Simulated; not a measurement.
# Timings for In15SiO24: PBE, HSE06 and more

The system is a supercell of composition In15SiO24 with a charge of +1 per cell. A run at the HSE06 level (40 atoms, 1×1×1 shifted k mesh) took 24 s, on 8 threads of an Intel Xeon 6975P-C (Granite Rapids), building on an earlier run. Every run below took under a minute.

Cell: 40 atoms, edges of 8.910 Å, angles of 109.5°, 13.61 Å³ per atom. Single points with forces, computed with an electronic-structure code. Settings: a 1×1×1 shifted k mesh; no spin polarisation. Each one ran with 8 threads of an Intel Xeon 6975P-C (Granite Rapids).

| Method | Basis | Gap (eV) | Largest force (eV/Å) | Wall time | Notes |
| --- | --- | --- | --- | --- | --- |
| PBE | PAW (an earlier set), 550 eV | 3.25 | 0.008 | 3.7 s |  |
| r²SCAN | PAW (an earlier set), 500 eV | 3.74 | 0.095 | 5.0 s |  |
| HSE06 | PAW (an earlier set), 420 eV | 4.73 | 0.170 | 24 s | started from an earlier run; also populations and analysis of states |

No ratio to PBE is drawn for r²SCAN or HSE06, since the runs differ in settings.

The HSE06 run was launched with `dft run input.yaml --threads 8 --pin off --max-ram 18841MiB --backend cpu --events-out ev --progress --plain --runs-dir out`.

Times are wall-clock times, each measured once on a host shared with other jobs, which makes it rough. The times of the program are those of a development build of December 2026. Gaps lie between the cell's highest filled and lowest empty level on the k mesh. The 1×1×1 mesh is coarse, and a denser one would cost more. The results hold for the settings shown, and need not be converged.
